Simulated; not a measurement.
# The cost of calculations on AlBN2

AlBN2 (SMILES [B]1=[N+]2[N-][Al]12) has 4 atoms, and is taken here as neutral and with spin multiplicity 1. A run at the r²SCAN-D4/def2-SVP level (60 basis functions) took 6.7 s, on 1 thread of an Intel Xeon at 2.5 GHz (Skylake/Cascade Lake). Every run below took under ten seconds.

Neighbour distances: Al–N 1.80 to 2.14 Å, Al–B 2.05 Å, N–N 1.29 Å, B–N 1.32 Å. Single points, run with an electronic-structure code. Each run used 1 thread of an Intel Xeon at 2.5 GHz (Skylake/Cascade Lake).
- r²SCAN-D4 (def2-SVP, 60 functions; no search from other starts): 6.7 s; energy −376.29870 hartree
- HF (STO-3G, 24 functions): 2.0 s; energy −370.63122 hartree

No ratio is drawn from the two times, since the runs differ in settings. A busy host probably lengthened the run of r²SCAN-D4/def2-SVP.

The r²SCAN-D4/def2-SVP run was launched with `dft run input.yaml --threads 1 --pin off --max-ram 2610MiB --events-out events.jsonl --progress --plain --runs-dir runs`.

Times are wall-clock times, each measured once on a shared host, where other jobs can slow it. The times of the program are those of a development build of December 2026. Unless noted, its times include a search for a lower state from other starts. Results belong to these settings; their convergence is not shown here.
